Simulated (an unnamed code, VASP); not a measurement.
# How long does r²SCAN take for LuYBr6?

The system is a crystal of composition LuYBr6. A relaxation of cell and atoms at the r²SCAN+rVV10 level (8 atoms, 4×4×4 k mesh) finished in 41 s in the unnamed code, on 4 threads of an Arm Neoverse V1.

Starting cell: 8 atoms, space group R-3m, edges of 6.173 Å, angles of 95.9°, 28.91 Å³ per atom. Relaxation of cell and atoms, computed with the unnamed code. Settings: plane waves to 500 eV with PAW; a 4×4×4 k mesh; no spin polarisation. r²SCAN+rVV10 took 41 s on 4 threads of an Arm Neoverse V1. Result: relaxed volume 29.53 Å³/atom, gap 1.02 eV.

The cell is the same as at the start above. Single point with forces and stress, run with VASP 6.6.1. Settings: plane waves to 600 eV with PAW (Br, Lu, Y_sv); a 4×4×4 k mesh; no spin polarisation; PBEsol. Result: gap 0.70 eV, pressure 0.1 GPa, largest force 0.021 eV/Å.

The r²SCAN+rVV10 run was launched with `dft run input.yaml --threads 4 --pin off --max-ram 4608MiB --backend cpu --events-out ev --progress --plain --runs-dir out`.

Each time is the wall time of a single run on a shared host, where other jobs can slow it. The times of the unnamed code are those of a development build of December 2026. Gaps are read on the k mesh, which can miss the band edges. Results belong to these settings; their convergence is not shown here.
